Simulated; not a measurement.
# The cost of calculations on Sn3GeO8

The system is a crystal of composition Sn3GeO8. A run at the HSE06 level (12 atoms, 4×4×4 k mesh) took 11 min, on 4 threads of an Intel Xeon at 2.5 GHz (Skylake/Cascade Lake).

Starting cell: 12 atoms, space group C2/m, edges of 4.665, 5.623 and 5.623 Å, angles of 112.1°, 90° and 90°, 11.39 Å³ per atom. Relaxations of cell and atoms, run with an electronic-structure code. Settings: a 4×4×4 k mesh; no spin polarisation. Hardware for each run: 4 threads of an Intel Xeon Platinum 8488C (Sapphire Rapids).

| Method | Basis | Relaxed volume (Å³/atom) | Gap (eV) | Wall time |
| --- | --- | --- | --- | --- |
| PBE | PAW, 420 eV | 11.83 | 0.66 | 28 s |
| PBEsol | PAW, 420 eV | 11.45 | 0.91 | 23 s |
| r²SCAN | PAW, 500 eV | 11.35 | 1.76 | 32 s |

No ratio to PBE is drawn for r²SCAN, since the runs differ in settings.

Another cell: 12 atoms, space group C2/m, edges of 4.707, 5.612 and 5.612 Å, angles of 112.1°, 90.2° and 89.8°, 11.45 Å³ per atom. Single points with forces, stress and bands on a path, computed with an electronic-structure code. Settings: plane waves to 420 eV with PAW; no spin polarisation.

| Method | k mesh | Gap (eV) | Pressure (GPa) | Largest force (eV/Å) | Wall time | Hardware |
| --- | --- | --- | --- | --- | --- | --- |
| PBEsol | 6×6×6 | 0.91 | 0.0 | 0.000 | 13 s | 4 threads, Intel Xeon Platinum 8488C (Sapphire Rapids) |
| HSE06 | 4×4×4 | 2.76 | −3.4 | 0.092 | 11 min | 4 threads, Intel Xeon at 2.5 GHz (Skylake/Cascade Lake) |

No ratio is drawn from the two times, since the runs differ in hardware and settings.

The HSE06 run was launched with `dft run input.yaml --threads 4 --pin off --max-ram 10240MiB --backend cpu --events-out ev --progress --plain --runs-dir out`.

Times are wall-clock times, each measured once on a host shared with other jobs, which makes it rough. The times of the program are those of a development build of December 2026. Gaps are read on the k mesh, which can miss the band edges. The results hold for the settings shown, and need not be converged.
